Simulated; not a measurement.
What PBE and r²SCAN cost for Ir3Sn7

The system is a crystal of composition Ir3Sn7. A relaxation of cell and atoms at the r²SCAN level (20 atoms, 5×5×5 k mesh) took 36 s, on 6 threads of an AMD EPYC 9R45 (Zen 5).

Starting cell: 20 atoms, space group Im-3m, edges of 8.100 Å, angles of 109.5°, 20.45 Å³ per atom. Relaxations of cell and atoms, computed with an electronic-structure code. Settings: no spin polarisation.

Method  Basis                         k mesh  Relaxed volume (Å³/atom)  Gap (eV)  Wall time  Hardware
PBE     PAW, 420 eV                   4×4×4   21.54                     none      79 s       4 threads, Arm Neoverse V2
r²SCAN  PAW (an earlier set), 500 eV  5×5×5   20.98                     none      36 s       6 threads, AMD EPYC 9R45 (Zen 5)

No cost ratio is given, since the runs differ in hardware and settings.

The r²SCAN run was launched with:
    dft run input.yaml --threads 6 --pin off --max-ram 14336MiB --backend cpu --events-out ev --progress --plain --runs-dir out

Each time is the wall time of a single run on a shared host, where other jobs can slow it. The program was a development build of December 2026, and later builds may differ in speed. The results hold for the settings shown, and need not be converged.
